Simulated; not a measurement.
# The cost of calculations on CH2Cu

CH2Cu has 4 atoms, and is taken here with a charge of +1 and with spin multiplicity 3, which need not be its ground state. A run at the CCSDT(Q)/def2-SVP level (55 basis functions) took 27 s, on one NVIDIA H100 GPU and 2 threads of an AMD EPYC 7R13 (Zen 3).

Neighbour distances: Cu–C 1.89 Å, C–H 1.09 Å. Single points, run with an electronic-structure code. Settings: def2-SVP (55 functions); unrestricted.

| Method | Energy (hartree) | Correlation energy (hartree) | Wall time | Hardware | Notes |
| --- | --- | --- | --- | --- | --- |
| LDA | −1675.97494 | – | 2.1 s | 1 thread, AMD EPYC 7R13 (Zen 3) |  |
| PBE | −1678.83786 | – | 6.0 s | 1 thread, AMD EPYC 7R13 (Zen 3) |  |
| r²SCAN | −1679.10957 | – | 3.0 s | 1 thread, AMD EPYC 7R13 (Zen 3) |  |
| HF | −1677.35964 | – | 3.6 s | 1 thread, AMD EPYC 7R13 (Zen 3) |  |
| B3LYP | −1679.19167 | – | 2.2 s | 1 thread, AMD EPYC 7R13 (Zen 3) |  |
| PBE0 | −1678.85274 | – | 1.7 s | 1 thread, AMD EPYC 7R13 (Zen 3) |  |
| ωB97M-V | −1679.02804 | – | 7.5 s | 1 thread, AMD EPYC 7R13 (Zen 3) |  |
| B2PLYP | −1678.76322 | – | 2.6 s | 1 thread, AMD EPYC 7R13 (Zen 3) | 10 frozen orbitals |
| RPA@PBE | −1677.88877 | −0.57121 | 7.0 s | 1 thread, AMD EPYC 7R13 (Zen 3) | 10 frozen orbitals |
| CCSD(T) | −1677.75072 | −0.39108 | 32 s | 1 thread, AMD EPYC 7R13 (Zen 3) | 10 frozen orbitals |
| CCSDT(Q) | −1677.74963 | −0.38999 | 27 s | 1 × NVIDIA H100 + 2 threads, AMD EPYC 7R13 (Zen 3) | 10 frozen orbitals |

No ratio to PBE is drawn for the higher levels, because of different hardware or searches for a lower state. CCSDT(Q) lies 1.09 millihartree above CCSD(T).

The CCSDT(Q) run was launched with `dft run in.yaml --threads 2 --pin off --events-out ev --progress --plain --max-ram 24576MiB --backend cuda --devices 0, --max-vram 18GiB`.

Times are wall-clock times, each measured once on a host shared with other jobs, which makes it rough. Other jobs may have used the GPU too. The program was a development build of December 2026, and later builds may differ in speed. Unless noted, its times include a search for a lower state from other starts. The results hold for the settings shown, and need not be converged.
